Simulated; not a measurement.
# W32HSe63: results and run times by method

The system is a supercell of composition W32HSe63 with a charge of −1 per cell. A run at the HSE06 level (96 atoms, 1×1×1 shifted k mesh) took 1.7 min, on one NVIDIA H100 GPU and 4 threads of an AMD EPYC 7R13 (Zen 3), building on an earlier run.

Cell: 96 atoms, edges of 13.000, 13.000 and 12.826 Å, angles of 90°, 90° and 120°, 19.55 Å³ per atom. Single points with forces, run with an electronic-structure code. Settings: no spin polarisation. Each run used one NVIDIA H100 GPU and 4 threads of an AMD EPYC 7R13 (Zen 3).

| Method | Basis | k mesh | Gap (eV) | Largest force (eV/Å) | Wall time | Notes |
| --- | --- | --- | --- | --- | --- | --- |
| PBE | PAW (an earlier set), 420 eV | 2×2×2 shifted | 0.44 | 0.078 | 30 s | started from an earlier run; also populations and analysis of states |
| r²SCAN | PAW (an earlier set), 500 eV | 1×1×1 shifted | 0.56 | 0.391 | 6.8 s |  |
| HSE06 | PAW (an earlier set), 420 eV | 1×1×1 shifted | 0.90 | 0.580 | 1.7 min | started from an earlier run; also populations and analysis of states |

No ratio to PBE is drawn for r²SCAN or HSE06, since the runs differ in settings.

Each time is the wall time of a single run on a shared host, where other jobs can slow it. Other jobs may have used the GPU too. The program was a development build of December 2026, and later builds may differ in speed. Gaps lie between the cell's highest filled and lowest empty level on the k mesh. Results belong to these settings; their convergence is not shown here.
